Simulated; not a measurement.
# How long does CAM-B3LYP take for CH3BFS?

CH3BFS has 7 atoms, and is taken here with a charge of −1 and with spin multiplicity 1. A run at the CAM-B3LYP-D4/def2-SVPD level (114 basis functions) took 3.4 s, on 1 thread of an Intel Xeon Platinum 8375C (Ice Lake). Every run below took under ten seconds.

Neighbour distances include: C–S 1.88 Å, B–S 1.74 Å, B–C 1.53 Å, C–H 1.09 Å. No bond of normal length joins CH3BS and F, which come within 2.58 Å. Single point with forces, computed with an electronic-structure code. Settings: def2-SVPD (114 functions). CAM-B3LYP-D4 took 3.4 s on 1 thread of an Intel Xeon Platinum 8375C (Ice Lake). Result: energy −562.51285 hartree.

Another geometry was used too. Neighbour distances include: C–S 1.87 Å, B–S 1.75 Å, B–C 1.54 Å, C–H 1.08 Å. No bond of normal length joins CH3BS and F, which come within 2.18 Å. Single point with forces, computed with an electronic-structure code. Settings: def2-SVPD (114 functions). HF took 2.1 s on 1 thread of an Arm Neoverse V2. Result: energy −560.99874 hartree.

The CAM-B3LYP-D4 run was launched with `dft run input.yaml --threads 1 --pin off --max-ram 2560MiB --backend cpu --events-out ev --progress --plain --runs-dir out`.

Times are wall-clock times, each measured once on a host shared with other jobs, which makes it rough. The times of the program are those of a development build of December 2026. Unless noted, its times include a search for a lower state from other starts. The results hold for the settings shown, and need not be converged.
